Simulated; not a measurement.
What PBE and CCSD(T) cost for AlSiNH4

AlSiNH4 has 7 atoms, and is taken here with a charge of +1 and with spin multiplicity 2. A run at the CCSD(T)/def2-TZVPP level (171 basis functions) finished in 70 s, on 2 threads of an Arm Neoverse V1. Every run below took under five minutes.

Neighbour distances include: Al–Si 2.30 Å, Si–N 1.76 Å, Al–N 1.77 Å, Si–H 1.49 Å. Single points, run with an electronic-structure code. Settings: unrestricted. Each one ran with 2 threads of an Arm Neoverse V1.

Method     Basis                       Energy (hartree)  Correlation energy (hartree)  Wall time  Notes
PBE-D4     def2-TZVPP (171 functions)  −588.45052        –                             4.5 s
r²SCAN-D4  def2-TZVPP (171 functions)  −588.72003        –                             11 s
B3LYP-D4   def2-TZVPP (171 functions)  −588.85267        –                             6.5 s
PBE0-D4    def2-TZVPP (171 functions)  −588.50196        –                             6.0 s
ωB97M-V    def2-TZVPP (171 functions)  −588.73160        –                             22 s
B2PLYP     def2-TZVPP (171 functions)  −588.51885        –                             13 s       11 frozen orbitals
MP2        def2-QZVPP (317 functions)  −587.80390        −0.40147                      35 s       11 frozen orbitals
CCSD(T)    def2-TZVPP (171 functions)  −587.80574        −0.42244                      70 s       11 frozen orbitals

No ratio to PBE-D4/def2-TZVPP is drawn for the higher levels, because of different settings or searches for a lower state.

The CCSD(T)/def2-TZVPP run was launched with:
    dft run in.yaml --threads 2 --pin off --events-out ev --progress --plain --max-ram 4352MiB

Times are wall-clock times, each measured once on a shared host, where other jobs can slow it. The times of the program are those of a development build of December 2026. Unless noted, its times include a search for a lower state from other starts. Results belong to these settings; their convergence is not shown here.
